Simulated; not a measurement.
# The cost of calculations on Au3Te2

Au3Te2 has 5 atoms, and is taken here as neutral and with spin multiplicity 2. A run at the RPA@PBE/def2-TZVP level (220 basis functions) needed 18 s, on 4 threads of an Intel Xeon Platinum 8259CL (Cascade Lake), building on an earlier run. Every run below took under a minute.

Neighbour distances: Au–Te 2.56 to 2.60 Å. Single points, run with an electronic-structure code. Settings: def2-TZVP (220 functions); unrestricted; no search from other starts; core potential; started from an earlier run. Each run used 4 threads of an Intel Xeon Platinum 8259CL (Cascade Lake).

| Method | Energy (hartree) | Correlation energy (hartree) | Dipole (D) | Wall time | Notes |
| --- | --- | --- | --- | --- | --- |
| LDA | −942.08952 | – | – | 3.2 s |  |
| PBE-D4 | −943.55013 | – | 2.14 | 6.5 s | also forces |
| r²SCAN-D4 | −943.80603 | – | – | 12 s |  |
| CAM-B3LYP-D4 | −943.24917 | – | – | 24 s |  |
| PBE0-D4 | −943.42717 | – | – | 13 s |  |
| B2PLYP | −942.46911 | – | – | 27 s | 8 frozen orbitals |
| MP2 | −940.71376 | −2.19691 | – | 19 s | 8 frozen orbitals |
| RPA@PBE | −941.18482 | −2.78784 | – | 18 s | 8 frozen orbitals |

No ratio to PBE-D4 is drawn for the higher levels, since the runs differ in settings.

The RPA@PBE run was launched with `dft run in.yaml --threads 4 --pin off --events-out ev --progress --plain --max-ram 4787MiB`.

Each time is the wall time of a single run on a host shared with other jobs, which makes it rough. The program was a development build of December 2026, and later builds may differ in speed. Results belong to these settings; their convergence is not shown here.
